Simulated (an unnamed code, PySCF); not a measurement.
Timings for SO2: PBE, CCSD(T) and more

SO2 has 3 atoms, and is taken here with a charge of −1 and with spin multiplicity 2.

Neighbour distances: S–O 1.54 Å. Single points, run with the unnamed code. Settings: def2-TZVPP (104 functions); unrestricted. Each one ran with 1 thread of an Arm Neoverse V1.

Method   Energy (hartree)  Correlation energy (hartree)  Wall time  Notes
PBE      −548.43478        –                             2.1 s
SVWN5    −546.34191        –                             1.1 s
r²SCAN   −548.65078        –                             4.8 s
HF       −547.32017        –                             1.3 s
B3LYP    −548.76091        –                             2.6 s
PBE0-D4  −548.44768        –                             2.4 s
ωB97M-V  −548.68254        –                             8.4 s
B2PLYP   −548.52606        –                             4.5 s      7 frozen orbitals
MP2      −547.97525        −0.65507                      1.7 s      7 frozen orbitals
RPA@PBE  −548.26772        −0.99834                      3.3 s      7 frozen orbitals
CCSD(T)  −548.00808        −0.68790                      14 s       7 frozen orbitals

No ratio to PBE is drawn for the higher levels, because of different settings or searches for a lower state. MP2 gives 95 % of the correlation energy of CCSD(T).

Another geometry was used too. Neighbour distances: S–O 1.46 Å. Single points, computed with PySCF 2.14.0 (with in-house routines). Settings: ma-def2-TZVP (111 functions); unrestricted. Each one ran with 1 thread of an Arm Neoverse V1.

Method       Energy (hartree)  Correlation energy (hartree)  Notes
HF           −547.33753        –                             density fitting
PBE0-D3(BJ)  −548.45663        –                             density fitting
MP2          −547.98131        −0.64355                      7 frozen orbitals
CCSD(T)      −548.01385        −0.67609                      7 frozen orbitals

The highest filled level lies above zero in at least one run, where the extra charge is then held only by the finite basis. MP2 gives 95 % of the correlation energy of CCSD(T).

The CCSD(T)/def2-TZVPP run was launched with:
    dft run in.yaml --threads 1 --pin off --max-ram 3480MiB --events-out events.jsonl --progress --plain --runs-dir runs

Times are wall-clock times, each measured once on a host shared with other jobs, which makes it rough. The times of the unnamed code are those of a development build of December 2026. Unless noted, its times include a search for a lower state from other starts. Results belong to these settings; their convergence is not shown here.
